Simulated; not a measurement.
# How long does PBE0 take for C4H13NSi?

C4H13NSi has 19 atoms, and is taken here with a charge of −1 and with spin multiplicity 2. A run at the PBE0-D4/def2-TZVPD level (345 basis functions) needed 64 s, on 4 threads of an Intel Xeon at 2.5 GHz. Every run below took under five minutes.

Neighbour distances include: Si–N 1.76 Å, Si–C 1.89 to 1.90 Å, C–N 1.45 Å, N–H 1.02 Å. Single points, run with an electronic-structure code. Settings: def2-TZVPD (345 functions); unrestricted; no search from other starts. Hardware for each run: 4 threads of an Intel Xeon at 2.5 GHz.

| Method | Energy (hartree) | Wall time | Notes |
| --- | --- | --- | --- |
| PBE-D4 | −504.17556 | 25 s | started from an earlier run |
| LC-ωPBE | −504.37400 | 98 s | started from an earlier run |
| PBE0-D4 | −504.23258 | 64 s |  |

No ratio to PBE-D4 is drawn for LC-ωPBE or PBE0-D4, because of different settings or a start from an earlier run. The highest filled level lies above zero in at least one run, where the extra charge is then held only by the finite basis.

The PBE0-D4 run was launched with `dft run in.yaml --threads 4 --pin off --events-out ev --progress --plain --max-ram 4787MiB`.

Times are wall-clock times, each measured once on a host shared with other jobs, which makes it rough. The times of the program are those of a development build of December 2026. Results belong to these settings; their convergence is not shown here.
